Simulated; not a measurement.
# What PBE and PBE0 cost for Ba6S5

Ba6S5 has 11 atoms, and is taken here as neutral and with spin multiplicity 1. A run at the PBE0-D4/def2-TZVP level (425 basis functions) finished in 61 s, on 4 threads of an Arm Neoverse V1. Every run below took under five minutes.

Neighbour distances: Ba–Ba 4.32 to 5.33 Å, Ba–S 2.79 to 3.20 Å. Single points, computed with an electronic-structure code. Settings: def2-TZVP (425 functions); no search from other starts; core potential. Each one ran with 4 threads of an Arm Neoverse V1.

| Method | Energy (hartree) | HOMO–LUMO gap (eV) | Wall time | Notes |
| --- | --- | --- | --- | --- |
| PBE-D4 | −2143.92947 | 0.17 | 21 s | started from an earlier run |
| r²SCAN-D4 | −2144.59051 | 0.24 | 46 s | started from an earlier run |
| PBE0-D4 | −2143.96362 | 0.66 | 61 s |  |

No ratio to PBE-D4 is drawn for r²SCAN-D4 or PBE0-D4, because of different settings or a start from an earlier run.

The PBE0-D4 run was launched with `dft run in.yaml --threads 4 --pin off --events-out ev --progress --plain --max-ram 6963MiB`.

Times are wall-clock times, each measured once on a host shared with other jobs, which makes it rough. The program was a development build of December 2026, and later builds may differ in speed. Results belong to these settings; their convergence is not shown here.
